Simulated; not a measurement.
# How long does r²SCAN take for Si3H3Cl?

Si3H3Cl has 7 atoms, and is taken here with a charge of +1 and with spin multiplicity 2. A run at the r²SCAN-D4/def2-SVP level (87 basis functions) took 3.6 s, on 2 threads of an AMD EPYC 7R43 (Zen 3).

Neighbour distances: Si–Si 2.19 to 2.25 Å, Cl–H 1.27 Å, Si–H 1.47 Å. No bond of normal length joins HCl and Si3H2, which come within 3.47 Å. Single points, computed with an electronic-structure code. Settings: unrestricted. Each run used 2 threads of an AMD EPYC 7R43 (Zen 3).

| Method | Basis | Energy (hartree) | Wall time | Notes |
| --- | --- | --- | --- | --- |
| r²SCAN-D4 | def2-SVP (87 functions) | −1329.54402 | 3.6 s | no search from other starts |
| HF | STO-3G (39 functions) | −1312.79199 | 2.8 s |  |

No ratio is drawn from the two times, since the runs differ in settings. ⟨S²⟩ of the unrestricted determinant reaches 1.64, against 0.75 for a pure spin state.

The r²SCAN-D4/def2-SVP run was launched with `dft run input.yaml --threads 2 --pin off --max-ram 4350MiB --events-out events.jsonl --progress --plain --runs-dir runs`.

Each time is the wall time of a single run on a shared host, where other jobs can slow it. The times of the program are those of a development build of December 2026. Unless noted, its times include a search for a lower state from other starts. The results hold for the settings shown, and need not be converged.
